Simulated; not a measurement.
# What HF and r²SCAN cost for CH2ClGeSi

CH2ClGeSi (SMILES [CH]1[SiH][Cl]->[Ge]1) has 6 atoms, and is taken here as neutral and with spin multiplicity 2. A run at the r²SCAN-D4/def2-SVP level (92 basis functions) took 3.3 s, on 2 threads of an Intel Xeon at 2.7 GHz. Every run below took under ten seconds.

Neighbour distances include: Ge–Cl 2.39 Å, Ge–C 1.90 Å, Si–Cl 2.39 Å, Si–C 1.81 Å. Single points, computed with an electronic-structure code. Settings: unrestricted. Each one ran with 2 threads of an Intel Xeon at 2.7 GHz.

| Method | Basis | Energy (hartree) | Wall time | Notes |
| --- | --- | --- | --- | --- |
| r²SCAN-D4 | def2-SVP (92 functions) | −2865.35315 | 3.3 s | no search from other starts |
| HF | STO-3G (43 functions) | −2830.43052 | 2.7 s |  |

No cost ratio is given, since the runs differ in settings. ⟨S²⟩ of the unrestricted determinant reaches 1.26, against 0.75 for a pure spin state.

The r²SCAN-D4/def2-SVP run was launched with `dft run input.yaml --threads 2 --pin off --max-ram 4350MiB --events-out events.jsonl --progress --plain --runs-dir runs`.

Times are wall-clock times, each measured once on a host shared with other jobs, which makes it rough. The times of the program are those of a development build of December 2026. Unless noted, its times include a search for a lower state from other starts. Results belong to these settings; their convergence is not shown here.
